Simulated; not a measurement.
# How long does PBE0 take for Tl2I?

Tl2I has 3 atoms, and is taken here as neutral and with spin multiplicity 2. A run at the PBE0-D4/def2-TZVP level (150 basis functions) took 16 s, on 4 threads of an Intel Xeon at 2.5 GHz, building on an earlier run.

Neighbour distances: Tl–I 3.08 Å. Single points, run with an electronic-structure code. Settings: def2-TZVP (150 functions); unrestricted; no search from other starts; core potential; started from an earlier run. Each one ran with 4 threads of an Intel Xeon at 2.5 GHz.
- PBE-D4: 8.5 s; energy −642.89505 hartree
- r²SCAN-D4: 19 s; energy −643.10206 hartree
- PBE0-D4: 16 s; energy −642.83764 hartree

No ratio to PBE-D4 is drawn for r²SCAN-D4 or PBE0-D4, because of a start from an earlier run.

The PBE0-D4 run was launched with `dft run in.yaml --threads 4 --pin off --events-out ev --progress --plain --max-ram 3916MiB`.

Each time is the wall time of a single run on a shared host, where other jobs can slow it. The times of the program are those of a development build of December 2026. Results belong to these settings; their convergence is not shown here.
